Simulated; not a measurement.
The cost of calculations on GaSiNH2ClF

GaSiNH2ClF (SMILES F[SiH](Cl)[NH][Ga]) has 7 atoms, and is taken here as neutral and with spin multiplicity 3, which need not be its ground state. A run at the PBE0/def2-TZVPD level (238 basis functions) needed 35 s, on 2 threads of an Intel Xeon 6975P-C (Granite Rapids). Every run below took under a minute.

Neighbour distances include: Ga–N 1.93 Å, Si–Cl 2.09 Å, Si–F 1.62 Å, Si–N 1.69 Å. Single point, run with an electronic-structure code. Settings: def2-TZVPD (238 functions); unrestricted. PBE0 took 35 s on 2 threads of an Intel Xeon 6975P-C (Granite Rapids). Result: energy −2829.81195 hartree.

Another geometry was used too. Neighbour distances include: Ga–N 2.05 Å, Si–Cl 2.01 Å, Si–F 1.68 Å, Si–N 1.68 Å. Single point, computed with an electronic-structure code. Settings: def2-SVP (106 functions); unrestricted; no search from other starts. r²SCAN-D4 took 2.8 s on 2 threads of an Intel Xeon 6975P-C (Granite Rapids). Result: energy −2829.64334 hartree.

The PBE0/def2-TZVPD run was launched with:
    dft run input.yaml --threads 2 --pin off --max-ram 4350MiB --events-out events.jsonl --progress --plain --runs-dir runs

Each time is the wall time of a single run on a shared host, where other jobs can slow it. The times of the program are those of a development build of December 2026. Unless noted, its times include a search for a lower state from other starts. The results hold for the settings shown, and need not be converged.
